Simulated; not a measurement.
# GaBH2O at 2 levels of theory: results, times and hardware

GaBH2O (SMILES [B][O][GaH2]) has 5 atoms, and is taken here as neutral and with spin multiplicity 1. A run at the r²SCAN-D4/def2-SVP level (70 basis functions) took 0.80 s, on 1 thread of an Intel Xeon 6975P-C (Granite Rapids). Every run below took under ten seconds.

Neighbour distances: Ga–O 1.76 Å, B–O 1.24 Å, Ga–H 1.56 Å. Single points, computed with an electronic-structure code. Each run used 1 thread of an Intel Xeon 6975P-C (Granite Rapids).

| Method | Basis | Energy (hartree) | HOMO–LUMO gap (eV) | Wall time | Notes |
| --- | --- | --- | --- | --- | --- |
| r²SCAN-D4 | def2-SVP (70 functions) | −2025.72047 | 2.40 | 0.80 s | no search from other starts |
| HF | STO-3G (30 functions) | −2000.23394 | – | 0.12 s |  |

No cost ratio is given, since the runs differ in settings.

The r²SCAN-D4/def2-SVP run was launched with `dft run input.yaml --threads 1 --pin off --max-ram 2610MiB --events-out events.jsonl --progress --plain --runs-dir runs`.

Times are wall-clock times, each measured once on a host shared with other jobs, which makes it rough. The program was a development build of December 2026, and later builds may differ in speed. Unless noted, its times include a search for a lower state from other starts. Results belong to these settings; their convergence is not shown here.
